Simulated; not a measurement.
C2H8SSi: results and run times by method

C2H8SSi has 12 atoms, and is taken here with a charge of +1 and with spin multiplicity 2. A run at the B2PLYP/ANO-RCC-VTZP level (240 basis functions) finished in 24 s, on 4 threads of an Intel Xeon Platinum 8259CL (Cascade Lake). Every run below took under a minute.

Neighbour distances include: Si–S 2.14 Å, Si–C 1.87 Å, C–C 1.53 Å, S–H 1.34 Å. Single point with forces, run with an electronic-structure code. Settings: ANO-RCC-VTZP (240 functions); unrestricted; no search from other starts; density fitting. B2PLYP (12 frozen orbitals) took 24 s on 4 threads of an Intel Xeon Platinum 8259CL (Cascade Lake). Result: energy −769.85958 hartree.

Another geometry was used too. Neighbour distances include: Si–S 2.16 Å, Si–C 1.83 Å, C–C 1.54 Å, S–H 1.37 Å. The geometry need not be a minimum. Single point with forces, run with an electronic-structure code. Settings: def2-TZVP (184 functions); unrestricted. ωB97X took 13 s on 4 threads of an Intel Xeon Platinum 8259CL (Cascade Lake). Result: energy −768.33048 hartree.

The B2PLYP/ANO-RCC-VTZP run was launched with:
    dft run in.yaml --threads 4 --pin off --events-out ev --progress --plain --max-ram 10444MiB

Each time is the wall time of a single run on a shared host, where other jobs can slow it. The program was a development build of December 2026, and later builds may differ in speed. Unless noted, its times include a search for a lower state from other starts. Results belong to these settings; their convergence is not shown here.
